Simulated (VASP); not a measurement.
# ZrAl3B3N: results and run times by method

The system is a crystal of composition ZrAl3B3N. A run at the r²SCAN level (8 atoms, 12×12×4 k mesh) finished in 2.4 min in VASP, with 4 MPI ranks on an AMD EPYC 9R45 (Zen 5). Every run below took under five minutes.

Cell: 8 atoms, space group P3m1, edges of 3.017, 3.017 and 11.416 Å, angles of 90°, 90° and 120°, 11.25 Å³ per atom. Single points with forces and stress, run with VASP 6.6.1. Settings: plane waves to 520 eV with PAW (Al, B, N, Zr_sv); a 12×12×4 k mesh.
- PBE (spin-polarised; also populations): 3.5 min with 2 MPI ranks on an AMD EPYC 7R13 (Zen 3); no gap, pressure 0.0 GPa, largest force 0.004 eV/Å
- PBEsol (no spin polarisation): 1.8 min with 1 MPI rank on an Intel Xeon Platinum 8559C (Emerald Rapids); no gap, pressure −3.2 GPa, largest force 0.113 eV/Å
- r²SCAN (no spin polarisation): 2.4 min with 4 MPI ranks on an AMD EPYC 9R45 (Zen 5); no gap, pressure −2.7 GPa, largest force 0.178 eV/Å

No ratio to PBE is drawn for r²SCAN, since the runs differ in hardware and settings.

The r²SCAN run was launched with `mpirun -np 4 vasp_std > vasp.out`.

Times are wall-clock times, each measured once on a host shared with other jobs, which makes it rough. The results hold for the settings shown, and need not be converged.
